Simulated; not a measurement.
# Timings for TaMo17HS36: PBE, HSE06 and more

The system is a supercell of composition TaMo17HS36. A run at the HSE06 level (55 atoms, 1×1×1 shifted k mesh) finished in 13 s, on one NVIDIA H100 GPU and 2 threads of an AMD EPYC 7R13 (Zen 3), building on an earlier run.

Cell: 55 atoms, edges of 9.367, 9.367 and 12.083 Å, angles of 90°, 90° and 120°, 16.69 Å³ per atom. Single points with forces, computed with an electronic-structure code. Settings: a 1×1×1 shifted k mesh; no spin polarisation. Each run used one NVIDIA H100 GPU and 2 threads of an AMD EPYC 7R13 (Zen 3).

| Method | Basis | Gap (eV) | Largest force (eV/Å) | Wall time | Notes |
| --- | --- | --- | --- | --- | --- |
| LDA | PAW (an earlier set), 420 eV | 1.46 | 0.647 | 2.6 s |  |
| PBE | PAW (an earlier set), 550 eV | 1.52 | 0.027 | 3.4 s |  |
| r²SCAN | PAW (an earlier set), 500 eV | 1.65 | 0.328 | 3.3 s |  |
| HSE06 | PAW (an earlier set), 420 eV | – | 0.589 | 13 s | started from an earlier run; also populations and analysis of states |

No ratio to PBE is drawn for r²SCAN or HSE06, since the runs differ in settings. At one k point in this cell, the results of HSE06 may be off.

Times are wall-clock times, each measured once on a shared host, where other jobs can slow it. Other jobs may have used the GPU too. The times of the program are those of a development build of December 2026. Gaps lie between the cell's highest filled and lowest empty level on the k mesh. The 1×1×1 mesh is coarse, and a denser one would cost more. The results hold for the settings shown, and need not be converged.
